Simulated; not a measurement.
# BPH3: results and run times by method

BPH3 has 5 atoms, and is taken here as neutral and with spin multiplicity 4, which need not be its ground state. A run at the CCSDT(Q)/cc-pVDZ level (47 basis functions) finished in 1.8 min, on 1 thread of an Intel Xeon at 2.5 GHz. Every run below took under five minutes.

Neighbour distances: B–P 1.82 Å, P–H 1.41 to 1.42 Å, B–H 1.19 Å. Single points, computed with an electronic-structure code. Settings: unrestricted. Each one ran with 1 thread of an Intel Xeon at 2.5 GHz.

| Method | Basis | Energy (hartree) | Correlation energy (hartree) | Wall time | Notes |
| --- | --- | --- | --- | --- | --- |
| PBE | cc-pVDZ (47 functions) | −367.56859 | – | 4.0 s |  |
| revPBE | cc-pVDZ (47 functions) | −367.71064 | – | 3.3 s |  |
| r²SCAN | cc-pVDZ (47 functions) | −367.73898 | – | 6.5 s |  |
| HF | cc-pVDZ (47 functions) | −366.97971 | – | 4.7 s |  |
| B3LYP | cc-pVDZ (47 functions) | −367.79649 | – | 3.4 s |  |
| PBE0 | cc-pVDZ (47 functions) | −367.61080 | – | 4.3 s |  |
| ωB97M-V | cc-pVDZ (47 functions) | −367.71626 | – | 12 s |  |
| B2PLYP | cc-pVDZ (47 functions) | −367.59912 | – | 4.3 s | 6 frozen orbitals |
| MP2 | def2-SVP (47 functions) | −367.01746 | −0.16565 | 5.0 s | 6 frozen orbitals; also forces |
| RPA@PBE | cc-pVDZ (47 functions) | −367.30933 | −0.35160 | 4.7 s | 6 frozen orbitals |
| CCSD(T) | cc-pVDZ (47 functions) | −367.18928 | −0.20957 | 12 s | 6 frozen orbitals |
| CCSDT(Q) | cc-pVDZ (47 functions) | −367.19075 | −0.21104 | 1.8 min | 6 frozen orbitals |

No ratio to PBE/cc-pVDZ is drawn for the higher levels, because of different settings or searches for a lower state. CCSDT(Q)/cc-pVDZ lies 1.47 millihartree below CCSD(T)/cc-pVDZ. A busy host probably lengthened several of these runs.

The CCSDT(Q)/cc-pVDZ run was launched with `dft run in.yaml --threads 1 --pin off --events-out ev --progress --plain --max-ram 2393MiB`.

Times are wall-clock times, each measured once on a host shared with other jobs, which makes it rough. The program was a development build of December 2026, and later builds may differ in speed. Unless noted, its times include a search for a lower state from other starts. Results belong to these settings; their convergence is not shown here.
